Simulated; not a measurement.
# How long does r²SCAN take for C5H9F?

C5H9F (SMILES CC1CC1(C)F) has 15 atoms, and is taken here as neutral and with spin multiplicity 1. A run at the r²SCAN-D4/def2-SVP level (129 basis functions) needed 5.7 s, on 2 threads of an Intel Xeon at 2.5 GHz (Skylake/Cascade Lake). Every run below took under ten seconds.

Neighbour distances: C–F 1.38 Å, C–C 1.50 to 1.51 Å, C–H 1.08 to 1.09 Å. Single points, computed with an electronic-structure code. Each run used 2 threads of an Intel Xeon at 2.5 GHz (Skylake/Cascade Lake).

| Method | Basis | Energy (hartree) | Wall time | Notes |
| --- | --- | --- | --- | --- |
| r²SCAN-D4 | def2-SVP (129 functions) | −295.37978 | 5.7 s | no search from other starts |
| HF | STO-3G (39 functions) | −290.28486 | 1.0 s |  |

No cost ratio is given, since the runs differ in settings.

The r²SCAN-D4/def2-SVP run was launched with `dft run input.yaml --threads 2 --pin off --max-ram 4350MiB --events-out events.jsonl --progress --plain --runs-dir runs`.

Each time is the wall time of a single run on a shared host, where other jobs can slow it. The times of the program are those of a development build of December 2026. Unless noted, its times include a search for a lower state from other starts. The results hold for the settings shown, and need not be converged.
